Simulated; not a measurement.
NaAlH2S: results and run times by method

NaAlH2S has 5 atoms, and is taken here as neutral and with spin multiplicity 1. A geometry optimisation at the PBE0-D4/def2-TZVP level (118 basis functions) finished in 11 s, on 2 threads of an Arm Neoverse V2. Every run below took under a minute.

Neighbour distances at the start: Al–S 2.13 Å, Na–S 2.56 Å, Na–Al 3.00 Å, Al–H 1.60 to 1.66 Å. Geometry optimisation, computed with an electronic-structure code. Settings: def2-TZVP (118 functions). PBE0-D4 took 11 s on 2 threads of an Arm Neoverse V2. Result: energy −803.85748 hartree, dipole 7.43 D.

Neighbour distances at the start: Al–S 2.36 Å, Na–S 2.86 Å, Na–Al 3.27 Å, Al–H 1.78 to 1.85 Å. Geometry optimisation, computed with an electronic-structure code. Settings: def2-SVP (61 functions). PBE-D4 took 4.3 s on 2 threads of an Arm Neoverse V2. Result: energy −803.49942 hartree, dipole 7.26 D.

The PBE0-D4/def2-TZVP run was launched with:
    dft run in.yaml --threads 2 --pin off --events-out ev --progress --plain --max-ram 4352MiB

Times are wall-clock times, each measured once on a host shared with other jobs, which makes it rough. The program was a development build of December 2026, and later builds may differ in speed. Unless noted, its times include a search for a lower state from other starts. The results hold for the settings shown, and need not be converged.
